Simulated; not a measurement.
# C5H8SeSi: results and run times by method

C5H8SeSi (SMILES Cc1[se]ccc1[SiH3]) has 15 atoms, and is taken here as neutral and with spin multiplicity 1. A run at the CCSD(T)/def2-SVP level (160 basis functions) needed 2.2 min, on 2 threads of an Intel Xeon at 2.5 GHz (Skylake/Cascade Lake). Every run below took under five minutes.

Neighbour distances include: C–Se 1.87 to 1.88 Å, Si–C 1.87 Å, C–C 1.37 to 1.50 Å, Si–H 1.49 Å. Single points, computed with an electronic-structure code. Each one ran with 2 threads of an Intel Xeon at 2.5 GHz (Skylake/Cascade Lake).
- MP2 (def2-TZVPP, 357 functions; 19 frozen orbitals): 52 s; energy −2884.04347 hartree, correlation energy −1.21767 hartree
- CCSD(T) (def2-SVP, 160 functions; 19 frozen orbitals): 2.2 min; energy −2883.31906 hartree, correlation energy −1.10477 hartree

No cost ratio is given, since the runs differ in settings.

Another geometry was used too. Neighbour distances include: C–Se 1.86 to 1.88 Å, Si–C 1.88 Å, C–C 1.35 to 1.49 Å, Si–H 1.46 to 1.47 Å. Single point, computed with an electronic-structure code. Settings: def2-SVP (160 functions); no search from other starts. r²SCAN-D4 took 8.4 s on 2 threads of an Intel Xeon at 2.5 GHz (Skylake/Cascade Lake). Result: energy −2885.70026 hartree, HOMO–LUMO gap 4.38 eV.

The CCSD(T)/def2-SVP run was launched with `dft run input.yaml --threads 2 --pin off --max-ram 5220MiB --events-out events.jsonl --progress --plain --runs-dir runs`.

Each time is the wall time of a single run on a shared host, where other jobs can slow it. The times of the program are those of a development build of December 2026. Unless noted, its times include a search for a lower state from other starts. The results hold for the settings shown, and need not be converged.
